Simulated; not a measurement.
# How long does LC-ωPBE take for C3H5FSi?

C3H5FSi has 10 atoms, and is taken here with a charge of +1 and with spin multiplicity 2. A run at the LC-ωPBE/pcseg-2 level (224 basis functions) needed 14 s, on 4 threads of an Arm Neoverse V1.

Neighbour distances include: Si–C 1.91 Å, C–F 1.40 Å, C–C 1.20 to 1.44 Å, Si–H 1.48 Å. Single points, computed with an electronic-structure code. Settings: unrestricted. Each one ran with 4 threads of an Arm Neoverse V1.

| Method | Basis | Energy (hartree) | Wall time | Notes |
| --- | --- | --- | --- | --- |
| LC-ωPBE | pcseg-2 (224 functions) | −506.06155 | 14 s |  |
| ωB97X | aug-cc-pVDZ (164 functions) | −506.15560 | 13 s | density fitting; also forces |

No ratio is drawn from the two times, since the runs differ in settings.

The LC-ωPBE/pcseg-2 run was launched with `dft run in.yaml --threads 4 --pin off --events-out ev --progress --plain --max-ram 10444MiB`.

Each time is the wall time of a single run on a host shared with other jobs, which makes it rough. The times of the program are those of a development build of December 2026. Unless noted, its times include a search for a lower state from other starts. Results belong to these settings; their convergence is not shown here.
